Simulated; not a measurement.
# AlSiNH2F: results and run times by method

AlSiNH2F (SMILES [F][AlH2-][N+]#[Si]) has 6 atoms, and is taken here as neutral and with spin multiplicity 2. A run at the r²SCAN-D4/def2-SVP level (74 basis functions) needed 7.2 s, on 1 thread of an Intel Xeon at 2.5 GHz (Skylake/Cascade Lake).

Neighbour distances: Al–F 1.66 Å, Si–N 1.60 Å, Al–N 1.83 Å, Al–H 1.58 Å. Single points, computed with an electronic-structure code. Settings: unrestricted. Each one ran with 1 thread of an Intel Xeon at 2.5 GHz (Skylake/Cascade Lake).

| Method | Basis | Energy (hartree) | Wall time | Notes |
| --- | --- | --- | --- | --- |
| r²SCAN-D4 | def2-SVP (74 functions) | −687.29868 | 7.2 s | no search from other starts |
| HF | STO-3G (30 functions) | −677.49730 | 4.2 s |  |

No cost ratio is given, since the runs differ in settings. ⟨S²⟩ of the unrestricted determinant reaches 1.09, against 0.75 for a pure spin state.

The r²SCAN-D4/def2-SVP run was launched with `dft run input.yaml --threads 1 --pin off --max-ram 2610MiB --events-out events.jsonl --progress --plain --runs-dir runs`.

Times are wall-clock times, each measured once on a host shared with other jobs, which makes it rough. The times of the program are those of a development build of December 2026. Unless noted, its times include a search for a lower state from other starts. Results belong to these settings; their convergence is not shown here.
